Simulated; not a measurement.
# What PBE and PBE0 cost for C6H21Al3S3

C6H21Al3S3 has 33 atoms, and is taken here with a charge of −1 and with spin multiplicity 2. A run at the PBE0-D4/def2-SVP level (297 basis functions) took 36 s, on 4 threads of an Arm Neoverse V1. Every run below took under a minute.

Neighbour distances: Al–S 2.38 to 2.41 Å, Al–C 1.97 Å, S–H 1.36 Å, C–H 1.11 Å. Single points, run with an electronic-structure code. Settings: def2-SVP (297 functions); unrestricted; no search from other starts. Hardware for each run: 4 threads of an Arm Neoverse V1.

| Method | Energy (hartree) | Wall time | Notes |
| --- | --- | --- | --- |
| PBE-D4 | −2161.34652 | 19 s | started from an earlier run |
| PBE0-D4 | −2161.57494 | 36 s |  |

No ratio is drawn from the two times, since the runs differ in settings. The highest filled level lies above zero in at least one run, where the extra charge is then held only by the finite basis.

The PBE0-D4 run was launched with `dft run in.yaml --threads 4 --pin off --events-out ev --progress --plain --max-ram 6963MiB`.

Times are wall-clock times, each measured once on a shared host, where other jobs can slow it. The times of the program are those of a development build of December 2026. Results belong to these settings; their convergence is not shown here.
